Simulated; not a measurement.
# C2H5GeN at 11 levels of theory: results, times and hardware

C2H5GeN (SMILES [CH3][GeH]1[CH]=[N]1) has 9 atoms, and is taken here as neutral and with spin multiplicity 1. A run at the CCSD(T)/def2-TZVPP level (211 basis functions) finished in 85 s, on 2 threads of an Intel Xeon Platinum 8375C (Ice Lake).

Neighbour distances include: Ge–N 1.98 Å, Ge–C 1.89 to 1.94 Å, C–N 1.25 Å, Ge–H 1.53 Å. Single points, run with an electronic-structure code. Each one ran with 2 threads of an Intel Xeon Platinum 8375C (Ice Lake).

| Method | Basis | Energy (hartree) | Correlation energy (hartree) | HOMO–LUMO gap (eV) | Dipole (D) | Wall time | Notes |
| --- | --- | --- | --- | --- | --- | --- | --- |
| BLYP-D4 | def2-TZVPP (211 functions) | −2210.97715 | – | 3.47 | – | 2.3 s |  |
| revPBE-D4 | def2-TZVPP (211 functions) | −2210.78397 | – | 3.50 | – | 2.3 s |  |
| B97M-V | def2-TZVPP (211 functions) | −2210.56495 | – | 4.01 | – | 10 s |  |
| r²SCAN-D4 | def2-TZVPP (211 functions) | −2210.87349 | – | 3.88 | 2.20 | 4.9 s | also forces |
| HSE06-D4 | def2-TZVPP (211 functions) | −2210.53216 | – | 4.87 | – | 3.9 s |  |
| LC-ωPBE | def2-TZVPP (211 functions) | −2210.58824 | – | 10.24 | – | 3.3 s |  |
| PBE0-D4 | def2-TZVPP (211 functions) | −2210.53931 | – | 5.65 | – | 3.2 s |  |
| PBE-QIDH | def2-TZVPP (211 functions) | −2210.18460 | – | – | – | 6.5 s | 12 frozen orbitals |
| MP2 | def2-QZVPP (410 functions) | −2209.57266 | −1.09016 | – | – | 27 s | 12 frozen orbitals |
| RPA@PBE | def2-TZVPP (211 functions) | −2209.63604 | −1.25799 | – | – | 8.5 s | 12 frozen orbitals |
| CCSD(T) | def2-TZVPP (211 functions) | −2209.28396 | −0.84945 | – | – | 85 s | 12 frozen orbitals |

On like hardware and at like settings, PBE-QIDH/def2-TZVPP took about 2.9 times as long as BLYP-D4/def2-TZVPP, RPA@PBE/def2-TZVPP about 3.8 times and CCSD(T)/def2-TZVPP about 38 times. No ratio to BLYP-D4/def2-TZVPP is drawn for r²SCAN-D4/def2-TZVPP or MP2/def2-QZVPP, since the runs differ in settings.

The CCSD(T)/def2-TZVPP run was launched with `dft run in.yaml --threads 2 --pin off --events-out ev --progress --plain --max-ram 4352MiB`.

Times are wall-clock times, each measured once on a host shared with other jobs, which makes it rough. The times of the program are those of a development build of December 2026. Unless noted, its times include a search for a lower state from other starts. Results belong to these settings; their convergence is not shown here.
